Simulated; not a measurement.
# What PBE and HSE06 cost for ThPtSi

The system is a crystal of composition ThPtSi. A run at the HSE06 level (6 atoms, 6×6×6 k mesh) took 2.0 min, on 8 threads of an Arm Neoverse V1. Every run below took under five minutes.

Cell: 6 atoms, space group I4_1md, edges of 7.981 Å, angles of 149.7°, 149.7° and 43.3°, 21.46 Å³ per atom. Single points with forces, stress, populations and fields on a grid, computed with an electronic-structure code. Settings: plane waves to 420 eV with PAW; a 6×6×6 k mesh; no spin polarisation. Each run used 8 threads of an Arm Neoverse V1.
- PBE: 3.8 s; no gap, pressure 0.0 GPa, largest force 0.054 eV/Å
- HSE06 (also DOS): 2.0 min; no gap, pressure −2.1 GPa, largest force 0.124 eV/Å
- revPBE0 (also DOS): 4.4 min; no gap, pressure −0.7 GPa, largest force 0.148 eV/Å

No ratio to PBE is drawn for HSE06 or revPBE0, since the runs differ in settings.

Starting cell: 6 atoms, space group I4_1md, edges of 7.981 Å, angles of 149.7°, 149.7° and 43.3°, 21.46 Å³ per atom. Relaxation at fixed volume, computed with an electronic-structure code. Settings: plane waves to 500 eV with PAW; an 8×8×8 k mesh; no spin polarisation. r²SCAN took 35 s on 8 threads of an Arm Neoverse V2. Result: no gap.

The HSE06 run was launched with `dft run input.yaml --threads 8 --pin off --max-ram 12288MiB --backend cpu --events-out ev --progress --plain --runs-dir out`.

Each time is the wall time of a single run on a host shared with other jobs, which makes it rough. The times of the program are those of a development build of December 2026. The results hold for the settings shown, and need not be converged.
